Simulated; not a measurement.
Timings for CH9AlOSi2: HF and r²SCAN

CH9AlOSi2 has 14 atoms, and is taken here as neutral and with spin multiplicity 1. A run at the r²SCAN-D4/def2-SVP level (127 basis functions) finished in 4.8 s, on 2 threads of an Intel Xeon at 2.5 GHz (Skylake/Cascade Lake). Every run below took under ten seconds.

Neighbour distances include: Al–Si 2.40 Å, Al–O 1.58 Å, Si–C 1.88 Å, Si–H 1.46 to 1.52 Å. No bond of normal length joins CH6Si, AlSiHO, H and H, which come within 0.78 Å. Single points, run with an electronic-structure code. Each one ran with 2 threads of an Intel Xeon at 2.5 GHz (Skylake/Cascade Lake).

Method     Basis                     Energy (hartree)  Wall time  Notes
r²SCAN-D4  def2-SVP (127 functions)  −939.54415        4.8 s      no search from other starts
HF         STO-3G (46 functions)     −926.50018        0.75 s

No ratio is drawn from the two times, since the runs differ in settings.

The r²SCAN-D4/def2-SVP run was launched with:
    dft run input.yaml --threads 2 --pin off --max-ram 4350MiB --events-out events.jsonl --progress --plain --runs-dir runs

Each time is the wall time of a single run on a host shared with other jobs, which makes it rough. The program was a development build of December 2026, and later builds may differ in speed. Unless noted, its times include a search for a lower state from other starts. Results belong to these settings; their convergence is not shown here.
